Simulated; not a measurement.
The cost of calculations on CH3BN

CH3BN has 6 atoms, and is taken here with a charge of +1 and with spin multiplicity 1. A run at the CCSD(T)/def2-TZVPP level (135 basis functions) finished in 3.6 s, on 2 threads of an Intel Xeon Platinum 8581C (Emerald Rapids). Every run below took under ten seconds.

Neighbour distances: C–N 1.14 Å, B–C 1.58 Å, N–H 1.01 Å, B–H 1.18 Å. Single points, run with an electronic-structure code. Settings: def2-TZVPP (135 functions). Hardware for each run: 2 threads of an Intel Xeon Platinum 8581C (Emerald Rapids).

Method     Energy (hartree)  Correlation energy (hartree)  HOMO–LUMO gap (eV)  Wall time  Notes
PBE-D4     −119.04418        –                             –                   0.50 s
r²SCAN-D4  −119.12996        –                             –                   0.80 s
B3LYP-D4   −119.21924        –                             –                   0.70 s
PBE0-D4    −119.05400        –                             6.86                0.60 s
ωB97M-V    −119.15820        –                             –                   1.6 s
CCSD(T)    −118.94911        −0.46133                      –                   3.6 s      3 frozen orbitals

At the same numerical settings on the same kind of machine, CCSD(T) took about 2.3 times as long as ωB97M-V.

The CCSD(T) run was launched with:
    dft run in.yaml --threads 2 --pin off --events-out ev --progress --plain --max-ram 4352MiB

Each time is the wall time of a single run on a host shared with other jobs, which makes it rough. The program was a development build of December 2026, and later builds may differ in speed. Unless noted, its times include a search for a lower state from other starts. The results hold for the settings shown, and need not be converged.
